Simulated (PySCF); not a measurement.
# What KT3 and PBE0 cost for C6H6BrN

C6H6BrN (SMILES Nc1ccc(Br)cc1) has 14 atoms, and is taken here as neutral and with spin multiplicity 1. An NMR calculation at the PBE0/pcSseg-2 level (399 basis functions) took 2.0 min in PySCF, on 2 threads of an AMD EPYC.

Neighbour distances include: C–Br 1.89 Å, C–N 1.38 Å, C–C 1.38 to 1.40 Å, N–H 1.01 Å. NMR calculations, computed with PySCF 2.14.0 (with in-house routines). Settings: pcSseg-2 (399 functions); density fitting. Hardware for each run: 2 threads of an AMD EPYC.

| Method | Mean C shielding (ppm) | Mean H shielding (ppm) | HOMO–LUMO gap (eV) | Wall time | Notes |
| --- | --- | --- | --- | --- | --- |
| KT3 | 57.7 | 25.99 | 3.76 | 2.2 min |  |
| B97-2 | 51.4 | 25.83 | 5.29 | 1.8 min |  |
| PBE0 | 49.3 | 25.67 | 5.55 | 2.0 min | also field gradients |
| ωB97X-D | 47.8 | 25.76 | 8.99 | 2.6 min |  |

At the same numerical settings on the same kind of machine, ωB97X-D took about 1.2 times as long as KT3. No ratio to KT3 is drawn for PBE0, since the runs differ in settings.

Each time is the wall time of a single run on a shared host, where other jobs can slow it. The results hold for the settings shown, and need not be converged.
